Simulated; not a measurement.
# The cost of calculations on CH2F2K

CH2F2K (SMILES FCF.[K+]) has 6 atoms, and is taken here with a charge of +1 and with spin multiplicity 1. A run at the CCSD(T)/def2-TZVPPD level (187 basis functions) needed 48 s, on 4 threads of an Arm Neoverse V1.

Neighbour distances: C–F 1.37 Å, C–H 1.09 Å. No bond of normal length joins K and CH2F2, which come within 4.11 Å. Single points, run with an electronic-structure code. Settings: def2-TZVPPD (187 functions). Each run used 4 threads of an Arm Neoverse V1.

| Method | Energy (hartree) | Correlation energy (hartree) | HOMO–LUMO gap (eV) | Wall time | Notes |
| --- | --- | --- | --- | --- | --- |
| PBE-D4 | −838.39621 | – | – | 1.4 s |  |
| r²SCAN-D4 | −838.71380 | – | – | 3.1 s |  |
| B3LYP-D4 | −838.87463 | – | – | 2.3 s |  |
| PBE0-D4 | −838.44868 | – | 8.02 | 1.9 s |  |
| ωB97M-V | −838.76107 | – | – | 7.5 s |  |
| CCSD(T) | −837.89777 | −0.87104 | – | 48 s | 8 frozen orbitals |

At the same numerical settings on the same kind of machine, r²SCAN-D4 took about 2.2 times as long as PBE-D4, ωB97M-V about 5.5 times and CCSD(T) about 35 times.

The CCSD(T) run was launched with `dft run in.yaml --threads 4 --pin off --events-out ev --progress --plain --max-ram 9574MiB`.

Each time is the wall time of a single run on a shared host, where other jobs can slow it. The program was a development build of December 2026, and later builds may differ in speed. Unless noted, its times include a search for a lower state from other starts. The results hold for the settings shown, and need not be converged.
